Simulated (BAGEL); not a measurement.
# Timings for CH6BS: HF, B3LYP and more

CH6BS (SMILES [BH3-]SC) has 9 atoms, and is taken here with a charge of −1 and with spin multiplicity 1. A run at the B3LYP/cc-pVDZ level (76 basis functions) took 18 s in BAGEL, on 1 thread of an Intel Xeon at 2.5 GHz (Skylake/Cascade Lake). Every run below took under a minute.

Neighbour distances: C–S 1.82 Å, B–S 1.95 Å, C–H 1.09 Å, B–H 1.20 to 1.21 Å. Single points, computed with BAGEL 1.2.2. Settings: cc-pVDZ (76 functions); density fitting with qzvpp-jkfit. Each one ran with 1 thread of an Intel Xeon at 2.5 GHz (Skylake/Cascade Lake).
- HF: 1.8 s; energy −463.58591 hartree, HOMO–LUMO gap 12.52 eV
- B3LYP: 18 s; energy −464.81706 hartree, HOMO–LUMO gap 6.07 eV
- PBE0: 17 s; energy −464.56480 hartree, HOMO–LUMO gap 6.66 eV

No ratio to HF is drawn for B3LYP or PBE0, because of a very short run. The highest filled level lies above zero in at least one run, where the extra charge is then held only by the finite basis.

The B3LYP run was launched with `BAGEL_NUM_THREADS=1 BAGEL input.json > input.out`.

Times are wall-clock times, each measured once on a host shared with other jobs, which makes it rough. Results belong to these settings; their convergence is not shown here.
